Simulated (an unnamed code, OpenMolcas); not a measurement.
# BN2H4 at 6 levels of theory: results, times and hardware

BN2H4 (SMILES N[B]N) has 7 atoms, and is taken here as neutral and with spin multiplicity 2. A run at the CCSD(T)/3-21G level (35 basis functions) took 3.9 s in OpenMolcas, on 1 thread of an Arm Neoverse V1.

Neighbour distances: B–N 1.40 Å, N–H 1.00 to 1.01 Å. Single points, run with OpenMolcas 26.06. Each run used 1 thread of an Arm Neoverse V1.

| Method | Basis | Energy (hartree) | Dipole (D) | Wall time | Notes |
| --- | --- | --- | --- | --- | --- |
| r²SCAN | cc-pVDZ (62 functions) | −136.69567 | 1.80 | 44 s | unrestricted; also forces |
| HF | def2-SVP (62 functions) | −135.83432 | 1.68 | 4.2 s | unrestricted; also forces |
| B3LYP | 6-31G* (53 functions) | −136.75630 | 1.61 | 28 s | unrestricted; Cartesian functions; also forces |
| PBE0 | def2-SVP (62 functions) | −136.50326 | 1.88 | 26 s | unrestricted; also forces |
| CCSD(T) | 3-21G (35 functions) | −135.46558 | – | 3.9 s | 3 frozen orbitals; restricted open-shell |

At the same numerical settings on the same kind of machine, PBE0/def2-SVP took about 6.3 times as long as HF/def2-SVP. No ratio to HF/def2-SVP is drawn for B3LYP/6-31G* or CCSD(T)/3-21G, since the runs differ in settings.

Neighbour distances at the start: B–N 1.48 to 1.49 Å, N–H 1.01 to 1.08 Å. Geometry optimisation, computed with the unnamed code. Settings: 6-31G (35 functions); unrestricted; PBE-D4. Result: energy −136.55359 hartree, dipole 1.60 D.

The CCSD(T)/3-21G run was launched with `pymolcas run.inp > run.log`.

Each time is the wall time of a single run on a host shared with other jobs, which makes it rough. The results hold for the settings shown, and need not be converged.
